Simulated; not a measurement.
# The cost of calculations on CH3Al2Si

CH3Al2Si (SMILES [CH2]1[Al]2[AlH][Si]12) has 7 atoms, and is taken here as neutral and with spin multiplicity 2. A run at the CCSD(T)/def2-SVP level (83 basis functions) finished in 11 s, on 1 thread of an Intel Xeon 6975P-C (Granite Rapids). Every run below took under a minute.

Neighbour distances include: Al–Si 2.43 to 2.82 Å, Al–Al 2.57 Å, Si–C 1.90 Å, Al–C 2.00 Å. Single points, run with an electronic-structure code. Settings: unrestricted. Each one ran with 1 thread of an Intel Xeon 6975P-C (Granite Rapids).

| Method | Basis | Energy (hartree) | Correlation energy (hartree) | Dipole (D) | Wall time | Notes |
| --- | --- | --- | --- | --- | --- | --- |
| PBE0 | def2-TZVPD (193 functions) | −813.83341 | – | 0.92 | 17 s | also forces |
| MP2 | def2-TZVPP (199 functions) | −812.73248 | −0.39550 | – | 41 s | 16 frozen orbitals |
| CCSD(T) | def2-SVP (83 functions) | −812.41834 | −0.39576 | – | 11 s | 16 frozen orbitals |

No ratio to PBE0/def2-TZVPD is drawn for MP2/def2-TZVPP or CCSD(T)/def2-SVP, since the runs differ in settings. ⟨S²⟩ of the unrestricted determinant reaches 1.34, against 0.75 for a pure spin state. The T1 diagnostic reaches 0.069, so coupled cluster is less dependable here than usual.

Another geometry was used too. Neighbour distances include: Al–Si 2.42 to 2.58 Å, Al–Al 2.66 Å, Si–C 1.95 Å, Al–C 2.02 Å. Single point, computed with an electronic-structure code. Settings: def2-SVP (83 functions); unrestricted; no search from other starts. r²SCAN-D4 took 3.9 s on 1 thread of an Intel Xeon 6975P-C (Granite Rapids). Result: energy −813.78680 hartree.

The CCSD(T)/def2-SVP run was launched with `dft run input.yaml --threads 1 --pin off --max-ram 2610MiB --events-out events.jsonl --progress --plain --runs-dir runs`.

Each time is the wall time of a single run on a host shared with other jobs, which makes it rough. The times of the program are those of a development build of December 2026. Unless noted, its times include a search for a lower state from other starts. The results hold for the settings shown, and need not be converged.
